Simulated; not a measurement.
# What PBE and HSE06 cost for BaTiO3

The system is a periodic cell of composition BaTiO3. A run at the HSE06 level (30 atoms, 6×6×2 k mesh) took 8.0 min, on one NVIDIA H100 GPU and 4 threads of an AMD EPYC 7R13 (Zen 3).

Cell: 30 atoms, space group C222_1, edges of 5.734, 5.734 and 13.987 Å, angles of 90°, 90° and 119.7°, 13.32 Å³ per atom. Single points with forces, stress and bands on a path, computed with an electronic-structure code. Settings: a 6×6×2 k mesh; no spin polarisation. Each run used one NVIDIA H100 GPU and 4 threads of an AMD EPYC 7R13 (Zen 3).
- PBE (plane waves to 420 eV with PAW): 7.3 s; gap 2.14 eV, pressure 3.2 GPa, largest force 0.274 eV/Å
- r²SCAN (plane waves to 500 eV with PAW; also fields on a grid): 9.1 s; gap 2.51 eV, pressure 0.0 GPa, largest force 0.001 eV/Å
- HSE06 (plane waves to 420 eV with PAW; also fields on a grid): 8.0 min; gap 3.60 eV, pressure −1.8 GPa, largest force 0.302 eV/Å
- PBE0 (plane waves to 420 eV with PAW; also fields on a grid): 10 min; gap 4.35 eV, pressure −1.9 GPa, largest force 0.306 eV/Å

No ratio to PBE is drawn for r²SCAN, HSE06 or PBE0, since the runs differ in settings. From PBE to HSE06 the gap goes from 2.14 to 3.60 eV.

Starting cell: 30 atoms, space group C222_1, edges of 5.775, 5.775 and 14.103 Å, angles of 90°, 90° and 119.4°, 13.66 Å³ per atom. Relaxation of cell and atoms, run with an electronic-structure code. Settings: plane waves to 500 eV with PAW; a 6×6×2 k mesh; no spin polarisation. r²SCAN took 24 s on one NVIDIA H100 GPU and 4 threads of an AMD EPYC 7R13 (Zen 3). Result: relaxed volume 13.32 Å³/atom, gap 2.51 eV.

Times are wall-clock times, each measured once on a host shared with other jobs, which makes it rough. Other jobs may have used the GPU too. The program was a development build of December 2026, and later builds may differ in speed. Gaps are read on the k mesh, which can miss the band edges. The results hold for the settings shown, and need not be converged.
